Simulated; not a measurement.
# The cost of calculations on B32P31O

The system is a supercell of composition B32P31O. A run at the HSE06 level (64 atoms, 1×1×1 k mesh) took 39 s, on one NVIDIA H100 GPU and 2 threads of an AMD EPYC 7R13 (Zen 3). Every run below took under a minute.

Cell: 64 atoms, edges of 9.040 Å, angles of 90°, 11.54 Å³ per atom. Single points with forces, populations and analysis of states, run with an electronic-structure code. Settings: spin-polarised. Each run used one NVIDIA H100 GPU and 2 threads of an AMD EPYC 7R13 (Zen 3).
- PBE (plane waves to 420 eV with PAW; 1×1×1 shifted mesh; symmetry off): 5.3 s; gap 0.61 eV, largest force 0.139 eV/Å, net moment 1.00 μB
- r²SCAN (plane waves to 500 eV with PAW; 1×1×1 shifted mesh; symmetry off): 12 s; gap 1.00 eV, largest force 0.130 eV/Å, net moment 1.00 μB
- HSE06 (plane waves to 420 eV with PAW; 1×1×1 mesh): 39 s; gap 1.13 eV, largest force 0.439 eV/Å, net moment 1.00 μB

No ratio to PBE is drawn for r²SCAN or HSE06, since the runs differ in settings.

The HSE06 run was launched with `dft run in.yaml --threads 2 --pin off --max-ram 30400MiB --runs-dir r --events-out ev --progress --plain --backend cuda --devices 0, --max-vram 18GiB`.

Times are wall-clock times, each measured once on a host shared with other jobs, which makes it rough. Other jobs may have used the GPU too. The times of the program are those of a development build of December 2026. With spin, its times can include a search for a lower state. Gaps lie between the cell's highest filled and lowest empty level on the k mesh. The results hold for the settings shown, and need not be converged.
